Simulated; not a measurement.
# What BLYP and CCSD(T) cost for C8H16HfN2O

C8H16HfN2O has 28 atoms, and is taken here as neutral and with spin multiplicity 1. A run at the CCSD(T)/def2-TZVPP level (621 basis functions) finished in 1.8 min, on one NVIDIA H100 GPU and 11 threads of an AMD EPYC 7R13 (Zen 3). Every run below took under five minutes.

Neighbour distances include: Hf–O 1.93 Å, Hf–N 2.05 to 2.06 Å, Hf–C 2.52 to 3.12 Å, C–O 1.38 Å. Single points, computed with an electronic-structure code. Settings: core potential. Hardware for each run: one NVIDIA H100 GPU and 11 threads of an AMD EPYC 7R13 (Zen 3).

| Method | Basis | Energy (hartree) | Correlation energy (hartree) | HOMO–LUMO gap (eV) | Dipole (D) | Wall time | Notes |
| --- | --- | --- | --- | --- | --- | --- | --- |
| BLYP-D4 | def2-TZVPP (621 functions) | −547.38926 | – | 3.78 | – | 4.4 s |  |
| revPBE-D4 | def2-TZVPP (621 functions) | −547.54228 | – | 3.80 | – | 5.5 s |  |
| B97M-V | def2-TZVPP (621 functions) | −547.56771 | – | 4.23 | – | 4.7 s |  |
| r²SCAN-D4 | def2-TZVPP (621 functions) | −547.32727 | – | 4.15 | 0.51 | 4.8 s | also forces |
| HSE06-D4 | def2-TZVPP (621 functions) | −546.96810 | – | 5.06 | – | 4.1 s |  |
| LC-ωPBE | def2-TZVPP (621 functions) | −547.27608 | – | 10.46 | – | 5.5 s |  |
| PBE0-D4 | def2-TZVPP (621 functions) | −546.99884 | – | 5.83 | – | 3.6 s |  |
| PBE-QIDH | def2-TZVPP (621 functions) | −546.83581 | – | – | – | 6.5 s | 11 frozen orbitals |
| MP2 | def2-QZVPP (1188 functions) | −546.38888 | −2.53352 | – | – | 8.0 s | 11 frozen orbitals |
| RPA@PBE | def2-TZVPP (621 functions) | −547.41021 | −3.71338 | – | – | 12 s | 11 frozen orbitals |
| CCSD(T) | def2-TZVPP (621 functions) | −546.34695 | −2.51482 | – | – | 1.8 min | 11 frozen orbitals |

No ratio to BLYP-D4/def2-TZVPP is drawn for the higher levels, because of different settings or a GPU on a shared host.

The CCSD(T)/def2-TZVPP run was launched with `dft run in.yaml --threads 11 --pin off --events-out ev --progress --plain --max-ram 174080MiB --backend cuda --devices 0, --max-vram 75GiB`.

Times are wall-clock times, each measured once on a host shared with other jobs, which makes it rough. The times of the program are those of a development build of December 2026. Unless noted, its times include a search for a lower state from other starts. Results belong to these settings; their convergence is not shown here.
